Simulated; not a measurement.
# Timings for C2H4BrCl: r²SCAN and PBE0

C2H4BrCl (SMILES ClCCBr) has 8 atoms, and is taken here as neutral and with spin multiplicity 3, which need not be its ground state. A run at the PBE0/def2-TZVPD level (213 basis functions) needed 2.8 min, on 1 thread of an Arm Neoverse V1. Every run below took under five minutes.

Neighbour distances: C–Br 1.97 Å, C–Cl 1.81 Å, C–C 1.51 Å, C–H 1.10 Å. Single point, computed with an electronic-structure code. Settings: def2-TZVPD (213 functions); unrestricted. PBE0 took 2.8 min on 1 thread of an Arm Neoverse V1. Result: energy −3112.27877 hartree.

Another geometry was used too. Neighbour distances: C–Br 1.95 Å, C–Cl 1.79 Å, C–C 1.51 Å, C–H 1.09 Å. Single point, computed with an electronic-structure code. Settings: def2-SVP (98 functions); unrestricted; no search from other starts. r²SCAN-D4 took 14 s on 1 thread of an Arm Neoverse V1. Result: energy −3112.16603 hartree.

The PBE0/def2-TZVPD run was launched with `dft run input.yaml --threads 1 --pin off --max-ram 2610MiB --events-out events.jsonl --progress --plain --runs-dir runs`.

Each time is the wall time of a single run on a shared host, where other jobs can slow it. The program was a development build of December 2026, and later builds may differ in speed. Unless noted, its times include a search for a lower state from other starts. The results hold for the settings shown, and need not be converged.
